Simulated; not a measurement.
# CH3BBrMg: results and run times by method

CH3BBrMg has 7 atoms, and is taken here as neutral and with spin multiplicity 2. A run at the r²SCAN-D4/def2-SVP level (93 basis functions) took 4.8 s, on 2 threads of an Arm Neoverse V1. Every run below took under ten seconds.

Neighbour distances include: Mg–Br 2.85 Å, B–Br 1.95 Å, Mg–B 2.10 Å, B–C 1.41 Å. Single points, run with an electronic-structure code. Settings: unrestricted. Each one ran with 2 threads of an Arm Neoverse V1.

| Method | Basis | Energy (hartree) | Wall time | Notes |
| --- | --- | --- | --- | --- |
| r²SCAN-D4 | def2-SVP (93 functions) | −2838.42271 | 4.8 s | no search from other starts |
| HF | STO-3G (40 functions) | −2805.22779 | 0.87 s |  |

No ratio is drawn from the two times, since the runs differ in settings.

The r²SCAN-D4/def2-SVP run was launched with `dft run input.yaml --threads 2 --pin off --max-ram 4350MiB --events-out events.jsonl --progress --plain --runs-dir runs`.

Times are wall-clock times, each measured once on a host shared with other jobs, which makes it rough. The times of the program are those of a development build of December 2026. Unless noted, its times include a search for a lower state from other starts. The results hold for the settings shown, and need not be converged.
